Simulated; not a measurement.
# The cost of calculations on CH3BFLiO

CH3BFLiO has 8 atoms, and is taken here as neutral and with spin multiplicity 1. A run at the r²SCAN-D4/def2-SVP level (80 basis functions) took 1.6 s, on 2 threads of an Arm Neoverse V1. Every run below took under ten seconds.

Neighbour distances include: C–O 1.44 Å, B–F 1.53 Å, B–O 1.45 Å, Li–F 1.71 Å. Single points, computed with an electronic-structure code. Each run used 2 threads of an Arm Neoverse V1.

| Method | Basis | Energy (hartree) | Wall time | Notes |
| --- | --- | --- | --- | --- |
| r²SCAN-D4 | def2-SVP (80 functions) | −247.13403 | 1.6 s | no search from other starts |
| HF | STO-3G (28 functions) | −242.86770 | 0.12 s |  |

No ratio is drawn from the two times, since the runs differ in settings.

The r²SCAN-D4/def2-SVP run was launched with `dft run input.yaml --threads 2 --pin off --max-ram 4350MiB --events-out events.jsonl --progress --plain --runs-dir runs`.

Times are wall-clock times, each measured once on a host shared with other jobs, which makes it rough. The times of the program are those of a development build of December 2026. Unless noted, its times include a search for a lower state from other starts. The results hold for the settings shown, and need not be converged.
